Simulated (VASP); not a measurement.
# Timings for RbNa3: PBE and r²SCAN

The system is a crystal of composition RbNa3. A run at the r²SCAN level (4 atoms, 7×7×7 k mesh) took 37 min in VASP, with 1 MPI rank on an Intel Xeon Platinum 8259CL (Cascade Lake).

Cell: 4 atoms, space group I4/mmm, edges of 6.894 Å, angles of 128°, 128° and 76.6°, 49.40 Å³ per atom. Single points with forces and stress, computed with VASP 6.6.1. Settings: plane waves to 520 eV with PAW (Na_pv, Rb_sv); no spin polarisation.
- PBE (4×4×4 mesh): 44 s with 1 MPI rank on an Intel Xeon Platinum 8488C (Sapphire Rapids); no gap, pressure 0.0 GPa
- r²SCAN (7×7×7 mesh): 37 min with 1 MPI rank on an Intel Xeon Platinum 8259CL (Cascade Lake); no gap, pressure 0.1 GPa

No ratio is drawn from the two times, since the runs differ in hardware and settings. The time of r²SCAN includes a first step with PBE, which took 5.6 min.

Each step of the r²SCAN run was launched with `mpirun -np 1 vasp_std > vasp.out`.

Times are wall-clock times, each measured once on a shared host, where other jobs can slow it. The results hold for the settings shown, and need not be converged.
